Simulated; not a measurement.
# K2Ta: results and run times by method

The system is a crystal of composition K2Ta. A run at the r²SCAN level (3 atoms, 12×12×12 k mesh) needed 32 s, on 1 thread of an Intel Xeon 6975P-C (Granite Rapids). Every run below took under five minutes.

Starting cell: 3 atoms, space group R3m, edges of 10.806 Å, angles of 17°, 31.34 Å³ per atom. Relaxation of cell and atoms, computed with an electronic-structure code. Settings: plane waves to 420 eV with PAW; a 12×12×12 k mesh; no spin polarisation. PBE took 61 s on 1 thread of an Intel Xeon 6975P-C (Granite Rapids). Result: relaxed volume 31.16 Å³/atom, no gap.

Another cell: 3 atoms, space group R3m, edges of 10.822 Å, angles of 16.9°, 31.16 Å³ per atom. Single point with forces and stress, run with an electronic-structure code. Settings: plane waves to 500 eV with PAW; a 12×12×12 k mesh; no spin polarisation. r²SCAN took 32 s on 1 thread of an Intel Xeon 6975P-C (Granite Rapids). Result: no gap, pressure −0.9 GPa.

The r²SCAN run was launched with `dft run input.yaml --threads 1 --pin off --max-ram 2560MiB --backend cpu --events-out ev --progress --plain --runs-dir out`.

Times are wall-clock times, each measured once on a shared host, where other jobs can slow it. The program was a development build of December 2026, and later builds may differ in speed. The results hold for the settings shown, and need not be converged.
